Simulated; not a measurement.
# C4H5Ga at 4 levels of theory: results, times and hardware

C4H5Ga (SMILES C1=[CH][GaH][CH]=C1) has 10 atoms, and is taken here as neutral and with spin multiplicity 1. A run at the CCSD(T)/def2-SVP level (113 basis functions) finished in 9.0 s, on 2 threads of an Intel Xeon Platinum 8488C (Sapphire Rapids). Every run below took under ten seconds.

Neighbour distances: Ga–C 1.99 Å, C–C 1.35 to 1.51 Å, Ga–H 1.57 Å, C–H 1.09 Å. Single points, computed with an electronic-structure code. Hardware for each run: 2 threads of an Intel Xeon Platinum 8488C (Sapphire Rapids).

| Method | Basis | Energy (hartree) | Correlation energy (hartree) | HOMO–LUMO gap (eV) | Dipole (D) | Wall time | Notes |
| --- | --- | --- | --- | --- | --- | --- | --- |
| PBE0 | def2-TZVPD (247 functions) | −2079.82953 | – | 4.29 | 0.12 | 7.5 s | also forces |
| MP2 | def2-TZVPP (242 functions) | −2078.47844 | −0.85549 | – | – | 6.6 s | 13 frozen orbitals |
| CCSD(T) | def2-SVP (113 functions) | −2077.99488 | −0.79017 | – | – | 9.0 s | 13 frozen orbitals |

No ratio to PBE0/def2-TZVPD is drawn for MP2/def2-TZVPP or CCSD(T)/def2-SVP, since the runs differ in settings.

Another geometry was used too. Neighbour distances: Ga–C 2.02 Å, C–C 1.34 to 1.48 Å, Ga–H 1.60 Å, C–H 1.08 to 1.09 Å. Single point, run with an electronic-structure code. Settings: def2-SVP (113 functions); no search from other starts. r²SCAN-D4 took 1.5 s on 2 threads of an Intel Xeon Platinum 8488C (Sapphire Rapids). Result: energy −2079.75375 hartree.

The CCSD(T)/def2-SVP run was launched with `dft run input.yaml --threads 2 --pin off --max-ram 4350MiB --events-out events.jsonl --progress --plain --runs-dir runs`.

Each time is the wall time of a single run on a shared host, where other jobs can slow it. The times of the program are those of a development build of December 2026. Unless noted, its times include a search for a lower state from other starts. The results hold for the settings shown, and need not be converged.
